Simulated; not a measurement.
# What r²SCAN and PBE0 cost for GeNH7O

GeNH7O has 10 atoms, and is taken here as neutral and with spin multiplicity 1. A geometry optimisation at the PBE0-D4/def2-SVP level (95 basis functions) needed 25 s, on 4 threads of an Arm Neoverse N1.

Neighbour distances at the start: Ge–O 1.83 Å, Ge–H 1.53 to 1.54 Å, O–H 0.96 Å, N–H 1.02 Å. No bond of normal length joins GeH4O and NH3, which come within 2.27 Å. Geometry optimisation, run with an electronic-structure code. Settings: def2-SVP (95 functions); unrestricted. PBE0-D4 took 25 s on 4 threads of an Arm Neoverse N1. Result: energy −2210.41767 hartree, dipole 2.96 D.

Neighbour distances at the start: Ge–O 1.79 Å, Ge–H 1.53 to 1.54 Å, O–H 0.97 Å, N–H 1.02 to 1.04 Å. No bond of normal length joins GeH4O and NH3, which come within 1.87 Å. Geometry optimisation, computed with an electronic-structure code. Settings: def2-SVP (95 functions). r²SCAN took 59 s on 2 threads of an Arm Neoverse V1. Result: energy −2210.74639 hartree, dipole 2.91 D.

The PBE0-D4 run was launched with `dft run input.yaml --threads 4 --pin off --max-ram 5120MiB --backend cpu --events-out ev --progress --plain --runs-dir out`.

Each time is the wall time of a single run on a shared host, where other jobs can slow it. The times of the program are those of a development build of December 2026. Unless noted, its times include a search for a lower state from other starts. Results belong to these settings; their convergence is not shown here.
